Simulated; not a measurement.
# Timings for Sn3Ge13: PBEsol and r²SCAN

The system is a crystal of composition Sn3Ge13. A run at the r²SCAN level (16 atoms, 6×6×6 k mesh) needed 5.2 min, on 4 threads of an Arm Neoverse V2.

Cell: 16 atoms, space group Cm, edges of 8.276, 8.271 and 8.281 Å, angles of 60°, 25.05 Å³ per atom. Single points with forces, stress and bands on a path, run with an electronic-structure code. Settings: a 6×6×6 k mesh; no spin polarisation.
- PBEsol (plane waves to 420 eV with PAW; also fields on a grid): 2.3 min on 4 threads of an Intel Xeon Platinum 8259CL (Cascade Lake); no gap, pressure 0.0 GPa, largest force 0.001 eV/Å
- r²SCAN (plane waves to 500 eV with PAW): 5.2 min on 4 threads of an Arm Neoverse V2; gap 0.04 eV, pressure 0.1 GPa, largest force 0.065 eV/Å

No ratio is drawn from the two times, since the runs differ in hardware and settings.

The r²SCAN run was launched with `dft run input.yaml --threads 4 --pin off --max-ram 10240MiB --backend cpu --events-out ev --progress --plain --runs-dir out`.

Each time is the wall time of a single run on a shared host, where other jobs can slow it. The times of the program are those of a development build of December 2026. Gaps are read on the k mesh, which can miss the band edges. Results belong to these settings; their convergence is not shown here.
